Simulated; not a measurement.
# CH2KLiN at 2 levels of theory: results, times and hardware

CH2KLiN has 6 atoms, and is taken here with a charge of −1 and with spin multiplicity 1. A run at the r²SCAN-D4/def2-SVPD level (95 basis functions) took 3.9 s, on 1 thread of an Arm Neoverse V1.

Neighbour distances include: K–Li 3.47 Å, C–N 1.18 Å, Li–N 1.87 Å, Li–C 2.04 Å. Single points, run with an electronic-structure code. Hardware for each run: 1 thread of an Arm Neoverse V1.

| Method | Basis | Energy (hartree) | Wall time | Notes |
| --- | --- | --- | --- | --- |
| r²SCAN-D4 | def2-SVPD (95 functions) | −701.20515 | 3.9 s | no search from other starts |
| HF | STO-3G (30 functions) | −692.54264 | 0.24 s |  |

No ratio is drawn from the two times, since the runs differ in settings.

The r²SCAN-D4/def2-SVPD run was launched with `dft run input.yaml --threads 1 --pin off --max-ram 2610MiB --events-out events.jsonl --progress --plain --runs-dir runs`.

Each time is the wall time of a single run on a shared host, where other jobs can slow it. The times of the program are those of a development build of December 2026. Unless noted, its times include a search for a lower state from other starts. The results hold for the settings shown, and need not be converged.
